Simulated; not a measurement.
# CH3BOS at 11 levels of theory: results, times and hardware

CH3BOS (SMILES SC1BO1) has 7 atoms, and is taken here as neutral and with spin multiplicity 1. A run at the CCSD(T)/def2-TZVPP level (177 basis functions) needed 36 s, on 2 threads of an Arm Neoverse V1.

Neighbour distances include: C–S 1.76 Å, C–O 1.52 Å, B–O 1.32 Å, B–C 1.51 Å. Single points, run with an electronic-structure code. Each one ran with 2 threads of an Arm Neoverse V1.

| Method | Basis | Energy (hartree) | Correlation energy (hartree) | HOMO–LUMO gap (eV) | Dipole (D) | Wall time | Notes |
| --- | --- | --- | --- | --- | --- | --- | --- |
| LDA | def2-TZVPP (177 functions) | −535.67388 | – | 4.15 | – | 1.1 s |  |
| BLYP-D4 | def2-TZVPP (177 functions) | −538.19701 | – | 4.27 | – | 2.0 s |  |
| B97M-V | def2-TZVPP (177 functions) | −538.11432 | – | 4.90 | – | 7.5 s |  |
| r²SCAN-D4 | def2-TZVPP (177 functions) | −538.12282 | – | 4.88 | 1.65 | 4.5 s | also forces |
| HSE06-D4 | def2-TZVPP (177 functions) | −537.91221 | – | 5.69 | – | 2.7 s |  |
| LC-ωPBE | def2-TZVPP (177 functions) | −538.01675 | – | 11.51 | – | 2.2 s |  |
| PBE0-D4 | def2-TZVPP (177 functions) | −537.92714 | – | 6.48 | – | 2.5 s |  |
| PBE-QIDH | def2-TZVPP (177 functions) | −537.81352 | – | – | – | 4.3 s | 8 frozen orbitals |
| MP2 | def2-QZVPP (331 functions) | −537.47622 | −0.72262 | – | – | 14 s | 8 frozen orbitals |
| RPA@PBE | def2-TZVPP (177 functions) | −537.78021 | −1.09189 | – | – | 3.8 s | 8 frozen orbitals |
| CCSD(T) | def2-TZVPP (177 functions) | −537.46797 | −0.73228 | – | – | 36 s | 8 frozen orbitals |

On like hardware and at like settings, PBE-QIDH/def2-TZVPP took about 3.9 times as long as LDA/def2-TZVPP, RPA@PBE/def2-TZVPP about 3.4 times and CCSD(T)/def2-TZVPP about 33 times. No ratio to LDA/def2-TZVPP is drawn for r²SCAN-D4/def2-TZVPP or MP2/def2-QZVPP, since the runs differ in settings.

The CCSD(T)/def2-TZVPP run was launched with `dft run in.yaml --threads 2 --pin off --events-out ev --progress --plain --max-ram 4352MiB`.

Each time is the wall time of a single run on a shared host, where other jobs can slow it. The times of the program are those of a development build of December 2026. Unless noted, its times include a search for a lower state from other starts. The results hold for the settings shown, and need not be converged.
